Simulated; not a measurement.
# NaLaSe2 at 2 levels of theory: results, times and hardware

The system is a crystal of composition NaLaSe2. A relaxation of cell and atoms at the r²SCAN level (4 atoms, 9×9×9 k mesh) finished in 2.8 min, on 1 thread of an Arm Neoverse V1. Every run below took under five minutes.

Starting cell: 4 atoms, space group R-3m, edges of 7.323 Å, angles of 34.8°, 28.46 Å³ per atom. Relaxations of cell and atoms, computed with an electronic-structure code. Settings: a 9×9×9 k mesh; no spin polarisation.

| Method | Basis | Relaxed volume (Å³/atom) | Gap (eV) | Wall time | Hardware |
| --- | --- | --- | --- | --- | --- |
| PBE | PAW, 420 eV | 28.99 | 2.25 | 71 s | 1 thread, Arm Neoverse V2 |
| r²SCAN | PAW, 500 eV | 28.66 | 2.58 | 2.8 min | 1 thread, Arm Neoverse V1 |

No ratio is drawn from the two times, since the runs differ in hardware and settings.

The r²SCAN run was launched with `dft run input.yaml --threads 1 --pin off --max-ram 2560MiB --backend cpu --events-out ev --progress --plain --runs-dir out`.

Times are wall-clock times, each measured once on a shared host, where other jobs can slow it. The program was a development build of December 2026, and later builds may differ in speed. Gaps are read on the k mesh, which can miss the band edges. The results hold for the settings shown, and need not be converged.
